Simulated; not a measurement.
# LaSi23O47 at 2 levels of theory: results, times and hardware

The system is a supercell of composition LaSi23O47 with a charge of +2 per cell. A run at the HSE06 level (71 atoms, 1×1×1 shifted k mesh) took 22 s, on one NVIDIA GB200 GPU and 8 threads of an Arm Neoverse V2. Every run below took under a minute.

Cell: 71 atoms, edges of 9.902, 9.902 and 10.886 Å, angles of 90°, 90° and 120°, 13.02 Å³ per atom. Single point with forces, populations and analysis of states, computed with an electronic-structure code. Settings: plane waves to 420 eV with PAW; a 1×1×1 shifted k mesh; spin-polarised; symmetry off. HSE06 took 22 s on one NVIDIA GB200 GPU and 8 threads of an Arm Neoverse V2. Result: gap 1.34 eV, largest force 1.110 eV/Å, net moment 1.00 μB.

The forces show that the atoms are well away from equilibrium.

Starting cell: 71 atoms, edges of 9.902, 9.902 and 10.886 Å, angles of 90°, 90° and 120°, 13.02 Å³ per atom. Its atoms' positions may differ from those above. Relaxation of the atoms, run with an electronic-structure code. Further output: populations. Settings: plane waves to 420 eV with PAW; a 1×1×1 shifted k mesh; spin-polarised; symmetry off. PBEsol took 36 s on one NVIDIA GB200 GPU and 8 threads of an Arm Neoverse V2. Result: gap 0.23 eV, net moment 1.00 μB.

The HSE06 run was launched with `dft run in.yaml --threads 8 --pin off --max-ram 118750MiB --runs-dir r --events-out ev --progress --plain --backend cuda --devices 0, --max-vram 170GiB`.

Times are wall-clock times, each measured once on a shared host, where other jobs can slow it. Other jobs may have used the GPU too. The times of the program are those of a development build of December 2026. With spin, its times can include a search for a lower state. Gaps lie between the cell's highest filled and lowest empty level on the k mesh. The 1×1×1 mesh is coarse, and a denser one would cost more. Results belong to these settings; their convergence is not shown here.
